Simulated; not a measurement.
# What PBE and r²SCAN cost for RhSn4

The system is a crystal of composition RhSn4. A relaxation of cell and atoms at the r²SCAN level (15 atoms, 6×6×4 k mesh) finished in 2.2 min, on 8 threads of an Arm Neoverse V2.

Starting cell: 15 atoms, space group P3_121, edges of 6.843, 6.843 and 8.652 Å, angles of 90°, 90° and 120°, 23.39 Å³ per atom. Relaxations of cell and atoms, run with an electronic-structure code. Settings: a 6×6×4 k mesh; no spin polarisation.
- PBE (plane waves to 420 eV with PAW): 4.4 min on 4 threads of an Arm Neoverse V1; relaxed volume 23.95 Å³/atom, no gap
- r²SCAN (plane waves to 500 eV with PAW): 2.2 min on 8 threads of an Arm Neoverse V2; relaxed volume 23.34 Å³/atom, no gap

No ratio is drawn from the two times, since the runs differ in hardware and settings.

The r²SCAN run was launched with `dft run input.yaml --threads 8 --pin off --max-ram 20480MiB --backend cpu --events-out ev --progress --plain --runs-dir out`.

Each time is the wall time of a single run on a shared host, where other jobs can slow it. The program was a development build of December 2026, and later builds may differ in speed. Results belong to these settings; their convergence is not shown here.
